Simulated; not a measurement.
# BN2H6Cl: results and run times by method

BN2H6Cl has 10 atoms, and is taken here as neutral and with spin multiplicity 1. A geometry optimisation at the B3LYP-D4/def2-SVP level (90 basis functions) took 28 s, on 2 threads of an Arm Neoverse V1. Every run below took under a minute.

Neighbour distances at the start: B–N 1.41 Å, Cl–H 1.33 Å, N–H 1.01 Å, B–H 1.20 Å. No bond of normal length joins BN2H5 and HCl, which come within 1.86 Å. Geometry optimisation, run with an electronic-structure code. Settings: def2-SVP (90 functions). B3LYP-D4 took 28 s on 2 threads of an Arm Neoverse V1. Result: energy −598.03208 hartree, dipole 2.72 D.

Neighbour distances at the start: B–N 1.42 Å, Cl–H 1.34 Å, N–H 1.01 to 1.02 Å, B–H 1.20 Å. No bond of normal length joins BN2H5 and HCl, which come within 1.85 Å. Geometry optimisation, computed with an electronic-structure code. Settings: 6-31G* (76 functions). PBE-D4 took 45 s on 1 thread of an Arm Neoverse V1. Result: energy −597.85432 hartree, dipole 4.85 D.

The B3LYP-D4/def2-SVP run was launched with `dft run input.yaml --threads 2 --pin off --max-ram 3072MiB --backend cpu --events-out ev --progress --plain --runs-dir out`.

Each time is the wall time of a single run on a shared host, where other jobs can slow it. The times of the program are those of a development build of December 2026. Unless noted, its times include a search for a lower state from other starts. Results belong to these settings; their convergence is not shown here.
